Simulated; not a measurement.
# C2HNNa: results and run times by method

C2HNNa (SMILES [CH]1[C]2[Na][N]12) has 5 atoms, and is taken here as neutral and with spin multiplicity 2. A run at the r²SCAN-D4/def2-SVP level (62 basis functions) needed 1.9 s, on 1 thread of an Intel Xeon Platinum 8488C (Sapphire Rapids). Every run below took under ten seconds.

Neighbour distances include: Na–N 2.05 Å, Na–C 2.19 Å, C–N 1.35 to 1.53 Å, C–C 1.33 Å. Single points, computed with an electronic-structure code. Settings: unrestricted. Hardware for each run: 1 thread of an Intel Xeon Platinum 8488C (Sapphire Rapids).

| Method | Basis | Energy (hartree) | Wall time | Notes |
| --- | --- | --- | --- | --- |
| r²SCAN-D4 | def2-SVP (62 functions) | −293.44586 | 1.9 s | no search from other starts |
| HF | STO-3G (25 functions) | −288.83195 | 0.26 s |  |

No cost ratio is given, since the runs differ in settings.

The r²SCAN-D4/def2-SVP run was launched with `dft run input.yaml --threads 1 --pin off --max-ram 2610MiB --events-out events.jsonl --progress --plain --runs-dir runs`.

Times are wall-clock times, each measured once on a shared host, where other jobs can slow it. The program was a development build of December 2026, and later builds may differ in speed. Unless noted, its times include a search for a lower state from other starts. Results belong to these settings; their convergence is not shown here.
